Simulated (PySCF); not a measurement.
# What BLYP and PBE0 cost for C2H4KO

C2H4KO has 8 atoms, and is taken here with a charge of +1 and with spin multiplicity 1. A run at the PBE0-D3(BJ)/def2-TZVP level (150 basis functions) took 2.8 s in PySCF, on 1 thread of an Arm Neoverse V2. Every run below took under a minute.

Neighbour distances: K–O 2.52 Å, C–O 1.43 Å, C–C 1.46 Å, C–H 1.10 Å. Single points, run with PySCF 2.14.0 (with in-house routines). Settings: def2-TZVP (150 functions); density fitting. Each one ran with 1 thread of an Arm Neoverse V2.

| Method | Energy (hartree) | HOMO–LUMO gap (eV) | Wall time |
| --- | --- | --- | --- |
| BLYP-D3(BJ) | −753.58402 | 5.24 | 6.7 s |
| OPBE | −753.56476 | 5.32 | 6.5 s |
| M06-L | −753.60927 | 6.27 | 12 s |
| B97-2 | −753.64276 | 7.49 | 2.8 s |
| BHandHLYP | −753.55204 | 9.67 | 2.9 s |
| PBE0-D3(BJ) | −753.28771 | 7.76 | 2.8 s |

No ratio to BLYP-D3(BJ) is drawn for the higher levels, because of different settings or a very short run.

Each time is the wall time of a single run on a shared host, where other jobs can slow it. Results belong to these settings; their convergence is not shown here.
